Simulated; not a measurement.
# CH7InMgSi at 3 levels of theory: results, times and hardware

CH7InMgSi has 11 atoms, and is taken here as neutral and with spin multiplicity 1. A run at the CCSD(T)/def2-SVP level (111 basis functions) needed 17 s, on 2 threads of an Arm Neoverse V1. Every run below took under a minute.

Neighbour distances include: In–Si 2.89 Å, Mg–Si 2.82 Å, Si–C 1.95 Å, Si–H 1.52 to 1.58 Å. Single points, run with an electronic-structure code. Settings: core potential. Hardware for each run: 2 threads of an Arm Neoverse V1.

| Method | Basis | Energy (hartree) | Correlation energy (hartree) | Wall time | Notes |
| --- | --- | --- | --- | --- | --- |
| MP2 | def2-TZVPP (253 functions) | −720.50652 | −0.81094 | 8.7 s | 11 frozen orbitals |
| CCSD(T) | def2-SVP (111 functions) | −719.93089 | −0.46093 | 17 s | 11 frozen orbitals |

No ratio is drawn from the two times, since the runs differ in settings.

Another geometry was used too. Neighbour distances include: In–Si 2.81 Å, Mg–Si 3.12 Å, Si–C 1.95 Å, Si–H 1.50 to 1.64 Å. Single point, run with an electronic-structure code. Settings: def2-SVP (111 functions); no search from other starts; core potential. r²SCAN-D4 took 2.5 s on 2 threads of an Arm Neoverse V1. Result: energy −721.77757 hartree.

The CCSD(T)/def2-SVP run was launched with `dft run input.yaml --threads 2 --pin off --max-ram 4350MiB --events-out events.jsonl --progress --plain --runs-dir runs`.

Times are wall-clock times, each measured once on a shared host, where other jobs can slow it. The times of the program are those of a development build of December 2026. Unless noted, its times include a search for a lower state from other starts. Results belong to these settings; their convergence is not shown here.
